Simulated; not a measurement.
# CH2LiZn at 6 levels of theory: results, times and hardware

CH2LiZn has 5 atoms, and is taken here with a charge of +1 and with spin multiplicity 1. A run at the CCSD(T)/def2-TZVPP level (142 basis functions) finished in 17 s, on 2 threads of an Arm Neoverse V2.

Neighbour distances: Zn–C 2.01 Å, Li–C 2.09 Å, Zn–H 1.52 Å, C–H 1.10 Å. Single points, run with an electronic-structure code. Settings: def2-TZVPP (142 functions). Each run used 2 threads of an Arm Neoverse V2.
- PBE-D4: 1.8 s; energy −1825.52486 hartree
- r²SCAN-D4: 4.0 s; energy −1825.82676 hartree
- B3LYP-D4: 2.1 s; energy −1825.94241 hartree
- PBE0-D4: 2.0 s; energy −1825.55384 hartree, HOMO–LUMO gap 3.15 eV
- ωB97M-V: 8.5 s; energy −1825.75370 hartree
- CCSD(T) (10 frozen orbitals): 17 s; energy −1824.65261 hartree, correlation energy −0.67181 hartree

On like hardware and at like settings, r²SCAN-D4 took about 2.2 times as long as PBE-D4, ωB97M-V about 4.7 times and CCSD(T) about 9.1 times.

The CCSD(T) run was launched with `dft run in.yaml --threads 2 --pin off --events-out ev --progress --plain --max-ram 4352MiB`.

Times are wall-clock times, each measured once on a host shared with other jobs, which makes it rough. The program was a development build of December 2026, and later builds may differ in speed. Unless noted, its times include a search for a lower state from other starts. The results hold for the settings shown, and need not be converged.
